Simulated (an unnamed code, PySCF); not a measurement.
# How long does CCSD(T) take for C2H9GeNSi2?

C2H9GeNSi2 (SMILES N#CC[SiH2][SiH2][GeH3]) has 15 atoms, and is taken here as neutral and with spin multiplicity 1. A run at the CCSD(T)/def2-SVP level (155 basis functions) finished in 38 s in the unnamed code, on 4 threads of an Arm Neoverse V1.

Neighbour distances include: Ge–Si 2.40 Å, Si–Si 2.36 Å, Si–C 1.93 Å, C–N 1.16 Å. Single points, computed with the unnamed code. Each one ran with 4 threads of an Arm Neoverse V1.

| Method | Basis | Energy (hartree) | Correlation energy (hartree) | Wall time | Notes |
| --- | --- | --- | --- | --- | --- |
| MP2 | def2-TZVPP (351 functions) | −2789.74400 | −1.02023 | 12 s | 22 frozen orbitals |
| CCSD(T) | def2-SVP (155 functions) | −2789.05322 | −0.95045 | 38 s | 22 frozen orbitals |

No cost ratio is given, since the runs differ in settings.

Another geometry was used too. Neighbour distances include: Ge–Si 2.38 Å, Si–Si 2.34 Å, Si–C 1.92 Å, C–N 1.16 Å. TDDFT calculation with polarisability, run with PySCF 2.14.0 (with in-house routines). Settings: def2-SVPD (218 functions); density fitting; continuum solvent, chloroform; B3LYP (6 singlets). Result: lowest singlet excitation 6.33 eV, HOMO–LUMO gap 7.11 eV.

Another geometry was used too. Neighbour distances include: Ge–Si 2.34 Å, Si–Si 2.32 Å, Si–C 1.93 Å, C–N 1.15 Å. Single point, run with the unnamed code. Settings: def2-SVP (155 functions); no search from other starts. r²SCAN-D4 took 2.5 s on 4 threads of an Arm Neoverse V1. Result: energy −2791.66153 hartree.

The CCSD(T)/def2-SVP run was launched with `dft run input.yaml --threads 4 --pin off --max-ram 7830MiB --events-out events.jsonl --progress --plain --runs-dir runs`.

Each time is the wall time of a single run on a shared host, where other jobs can slow it. The times of the unnamed code are those of a development build of December 2026. Unless noted, its times include a search for a lower state from other starts. Results belong to these settings; their convergence is not shown here.
